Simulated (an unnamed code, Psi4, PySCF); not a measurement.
The cost of calculations on C2HF2N

C2HF2N (SMILES N#CC(F)F) has 6 atoms, and is taken here as neutral and with spin multiplicity 1. A run at the CCSD(T)/def2-TZVPP level (169 basis functions) took 15 s in the unnamed code, on 4 threads of an Intel Xeon Platinum 8488C (Sapphire Rapids).

Neighbour distances: C–F 1.34 Å, C–N 1.15 Å, C–C 1.48 Å, C–H 1.09 Å. Single points, computed with the unnamed code. Each one ran with 4 threads of an Intel Xeon Platinum 8488C (Sapphire Rapids).

Method      Basis                       Energy (hartree)  Correlation energy (hartree)  HOMO–LUMO gap (eV)  Dipole (D)  Wall time  Notes
LDA         def2-TZVPP (169 functions)  −328.94806        –                             7.15                –           0.40 s
BLYP-D4     def2-TZVPP (169 functions)  −331.31660        –                             7.37                –           0.60 s
B97M-V      def2-TZVPP (169 functions)  −331.27277        –                             8.12                –           1.9 s
r²SCAN-D4   def2-TZVPP (169 functions)  −331.19722        –                             7.96                2.47        1.3 s      also forces
HSE06-D4    def2-TZVPP (169 functions)  −330.99569        –                             9.22                –           0.90 s
PBE0-D4     def2-TZVPP (169 functions)  −331.01034        –                             10.02               –           0.85 s
r²SCAN0-D4  def2-TZVPP (169 functions)  −331.14863        –                             10.38               –           1.2 s
B2PLYP      def2-TZVPP (169 functions)  −331.14895        –                             –                   –           1.4 s      5 frozen orbitals
MP2         def2-QZVPP (315 functions)  −330.83856        −1.06924                      –                   –           4.7 s      5 frozen orbitals
RPA@PBE     def2-TZVPP (169 functions)  −331.19312        −1.49462                      –                   –           1.4 s      5 frozen orbitals
CCSD(T)     def2-TZVPP (169 functions)  −330.78960        −1.03397                      –                   –           15 s       5 frozen orbitals

With matching settings and hardware, B2PLYP/def2-TZVPP took about 0.74 times as long as B97M-V/def2-TZVPP, RPA@PBE/def2-TZVPP about 0.74 times and CCSD(T)/def2-TZVPP about 7.7 times. A ratio under one can come from fewer iterations or a quieter host. No ratio to B97M-V/def2-TZVPP is drawn for HSE06-D4/def2-TZVPP, PBE0-D4/def2-TZVPP or MP2/def2-QZVPP, because of different settings or a very short run.

Neighbour distances: C–F 1.34 Å, C–N 1.15 Å, C–C 1.48 Å, C–H 1.09 Å. Single points, computed with PySCF 2.14.0. Settings: def2-TZVPP (169 functions). Each run used 1 thread of an Arm Neoverse V2.

Method     Energy (hartree)  Correlation energy (hartree)  HOMO–LUMO gap (eV)  Dipole (D)  Notes
PBE-D4     −331.01374        –                             7.31                2.41
r²SCAN-D4  −331.19722        –                             7.96                2.47
M06-2X     −331.23569        –                             12.57               2.47
B2PLYP     −331.14895        –                             –                   –           5 frozen orbitals
MP2        −330.74407        −0.98844                      –                   –           5 frozen orbitals

No ratio to PBE-D4 is drawn for the higher levels, since the runs differ in settings.

Neighbour distances: C–F 1.34 Å, C–N 1.15 Å, C–C 1.48 Å, C–H 1.09 Å. Single points, run with Psi4 1.11. Settings: density fitting. Each one ran with 2 threads of an Intel Xeon 6975P-C (Granite Rapids).

Method     Basis                       Energy (hartree)  Correlation energy (hartree)  HOMO–LUMO gap (eV)  Dipole (D)  Notes
PBE-D4     def2-TZVPP (169 functions)  −331.01380        –                             7.31                2.41
r²SCAN-D4  def2-TZVPP (169 functions)  −331.19728        –                             7.97                2.47
ωB97M-V    def2-TZVPP (169 functions)  −331.26965        –                             14.69               2.48
MP2        def2-QZVPP (315 functions)  −330.83812        −1.06894                      –                   –           5 frozen orbitals; density fitting for correlation
CCSD(T)    def2-TZVPP (169 functions)  −330.79012        −1.03460                      –                   –           5 frozen orbitals; density fitting for correlation

No ratio to PBE-D4/def2-TZVPP is drawn for the higher levels, since the runs differ in settings.

The CCSD(T)/def2-TZVPP (unnamed code) run was launched with:
    dft run in.yaml --threads 4 --pin off --events-out ev --progress --plain --max-ram 10444MiB

Times are wall-clock times, each measured once on a shared host, where other jobs can slow it. The unnamed code was a development build of December 2026, and later builds may differ in speed. Unless noted, its times include a search for a lower state from other starts. The results hold for the settings shown, and need not be converged.
